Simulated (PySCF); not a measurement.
# The cost of calculations on C7H6BrN

C7H6BrN (SMILES Nc1ccc(Br)c2c1C2) has 15 atoms, and is taken here as neutral and with spin multiplicity 1. An NMR calculation at the PBE0/pcSseg-1 level (207 basis functions) finished in 35 s in PySCF, on 1 thread of an Arm Neoverse V1. Every run below took under a minute.

Neighbour distances include: C–Br 1.91 Å, C–N 1.38 Å, C–C 1.35 to 1.49 Å, N–H 1.01 Å. NMR calculations, computed with PySCF 2.14.0 (with in-house routines). Settings: pcSseg-1 (207 functions); density fitting. Hardware for each run: 1 thread of an Arm Neoverse V1.

| Method | Mean C shielding (ppm) | Mean H shielding (ppm) | HOMO–LUMO gap (eV) | Wall time | Notes |
| --- | --- | --- | --- | --- | --- |
| BP86 | 69.6 | 26.89 | 3.88 | 26 s | continuum solvent, tetrahydrofuran |
| PBE0 | 73.1 | 27.12 | 5.85 | 35 s | also field gradients |

No ratio is drawn from the two times, since the runs differ in settings.

Times are wall-clock times, each measured once on a shared host, where other jobs can slow it. Results belong to these settings; their convergence is not shown here.
